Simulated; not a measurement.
# What r²SCAN and CCSD(T) cost for C3H5FO3

C3H5FO3 (SMILES O=COC(F)CO) has 12 atoms, and is taken here as neutral and with spin multiplicity 1. A run at the CCSD(T)/def2-SVP level (123 basis functions) finished in 18 s, on 2 threads of an Intel Xeon. Every run below took under a minute.

Neighbour distances include: C–F 1.36 Å, C–O 1.22 to 1.45 Å, C–C 1.53 Å, O–H 0.99 Å. Single points, computed with an electronic-structure code. Each run used 2 threads of an Intel Xeon.

| Method | Basis | Energy (hartree) | Correlation energy (hartree) | Wall time | Notes |
| --- | --- | --- | --- | --- | --- |
| MP2 | def2-TZVPP (287 functions) | −442.16196 | −1.44348 | 11 s | 7 frozen orbitals |
| CCSD(T) | def2-SVP (123 functions) | −441.39358 | −1.20694 | 18 s | 7 frozen orbitals |

No cost ratio is given, since the runs differ in settings.

Another geometry was used too. Neighbour distances include: C–F 1.36 Å, C–O 1.20 to 1.42 Å, C–C 1.54 Å, O–H 0.97 Å. Single point, computed with an electronic-structure code. Settings: def2-SVP (123 functions); no search from other starts. r²SCAN-D4 took 2.1 s on 2 threads of an Intel Xeon. Result: energy −442.27867 hartree.

The CCSD(T)/def2-SVP run was launched with `dft run input.yaml --threads 2 --pin off --max-ram 4350MiB --events-out events.jsonl --progress --plain --runs-dir runs`.

Each time is the wall time of a single run on a shared host, where other jobs can slow it. The program was a development build of December 2026, and later builds may differ in speed. Unless noted, its times include a search for a lower state from other starts. Results belong to these settings; their convergence is not shown here.
